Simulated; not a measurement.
# Timings for GeNHTeF: HF and r²SCAN

GeNHTeF (SMILES N=[Te]=[Ge][F]) has 5 atoms, and is taken here as neutral and with spin multiplicity 2. A run at the r²SCAN-D4/def2-SVP level (91 basis functions) finished in 3.3 s, on 2 threads of an Arm Neoverse V1. Every run below took under ten seconds.

Neighbour distances: Ge–Te 2.61 Å, N–Te 1.93 Å, Ge–F 1.82 Å, N–H 1.02 Å. Single points, run with an electronic-structure code. Settings: unrestricted. Each one ran with 2 threads of an Arm Neoverse V1.
- r²SCAN-D4 (def2-SVP, 91 functions; no search from other starts; core potential): 3.3 s; energy −2499.84441 hartree
- HF (STO-3G, 56 functions): 2.8 s; energy −8751.19546 hartree

No ratio is drawn from the two times, since the runs differ in settings.

The r²SCAN-D4/def2-SVP run was launched with `dft run input.yaml --threads 2 --pin off --max-ram 4350MiB --events-out events.jsonl --progress --plain --runs-dir runs`.

Each time is the wall time of a single run on a host shared with other jobs, which makes it rough. The program was a development build of December 2026, and later builds may differ in speed. Unless noted, its times include a search for a lower state from other starts. Results belong to these settings; their convergence is not shown here.
